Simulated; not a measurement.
# How long does CCSD(T) take for C2H6S2Sn?

C2H6S2Sn has 11 atoms, and is taken here with a charge of +1 and with spin multiplicity 2. A run at the CCSD(T)/def2-TZVPP level (280 basis functions) took 46 s, on one NVIDIA H100 GPU and 2 threads of an AMD EPYC 7R13 (Zen 3). Every run below took under a minute.

Neighbour distances: Sn–S 2.43 Å, C–S 1.82 Å, C–H 1.09 Å. Single points, run with an electronic-structure code. Settings: unrestricted; core potential. Each run used one NVIDIA H100 GPU and 2 threads of an AMD EPYC 7R13 (Zen 3).

| Method | Basis | Energy (hartree) | Correlation energy (hartree) | Wall time | Notes |
| --- | --- | --- | --- | --- | --- |
| PBE-D4 | def2-TZVPP (280 functions) | −1089.89187 | – | 16 s |  |
| r²SCAN-D4 | def2-TZVPP (280 functions) | −1090.30852 | – | 20 s |  |
| B3LYP-D4 | def2-TZVPP (280 functions) | −1090.45890 | – | 14 s |  |
| PBE0-D4 | def2-TZVPP (280 functions) | −1089.96410 | – | 12 s |  |
| ωB97M-V | def2-TZVPP (280 functions) | −1090.17433 | – | 16 s |  |
| B2PLYP | def2-TZVPP (280 functions) | −1089.78310 | – | 29 s | 16 frozen orbitals |
| MP2 | def2-QZVPP (516 functions) | −1088.73607 | −1.23881 | 37 s | 16 frozen orbitals |
| CCSD(T) | def2-TZVPP (280 functions) | −1088.54787 | −1.07860 | 46 s | 16 frozen orbitals |

No ratio to PBE-D4/def2-TZVPP is drawn for the higher levels, because of different settings or searches for a lower state. The T1 diagnostic reaches 0.057, so coupled cluster is less dependable here than usual.

The CCSD(T)/def2-TZVPP run was launched with `dft run in.yaml --threads 2 --pin off --events-out ev --progress --plain --max-ram 32768MiB --backend cuda --devices 0, --max-vram 18GiB`.

Times are wall-clock times, each measured once on a host shared with other jobs, which makes it rough. Other jobs may have used the GPU too. The times of the program are those of a development build of December 2026. Unless noted, its times include a search for a lower state from other starts. Results belong to these settings; their convergence is not shown here.
